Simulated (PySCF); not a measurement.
# The cost of calculations on C7H12

C7H12 (SMILES C=CC(=C)C(C)C) has 19 atoms, and is taken here as neutral and with spin multiplicity 1. A TDDFT calculation at the PBE0/def2-SVPD level (236 basis functions) needed 26 s in PySCF, on 1 thread of an Intel Xeon 6975P-C (Granite Rapids). Every run below took under a minute.

Neighbour distances: C–C 1.33 to 1.53 Å, C–H 1.07 to 1.09 Å. TDDFT calculations with polarisability, run with PySCF 2.14.0 (with in-house routines). Settings: density fitting. Hardware for each run: 1 thread of an Intel Xeon 6975P-C (Granite Rapids).

| Method | Basis | Lowest singlet excitation (eV) | HOMO–LUMO gap (eV) | Wall time | Notes |
| --- | --- | --- | --- | --- | --- |
| LC-ωPBE | 6-31G (87 functions) | 6.93 | 10.94 | 13 s | 6 singlets and 5 triplets; Tamm–Dancoff |
| PBE0 | def2-SVPD (236 functions) | 5.73 | 5.93 | 26 s | 6 singlets and 2 triplets |

No cost ratio is given, since the runs differ in settings.

Times are wall-clock times, each measured once on a host shared with other jobs, which makes it rough. Results belong to these settings; their convergence is not shown here.
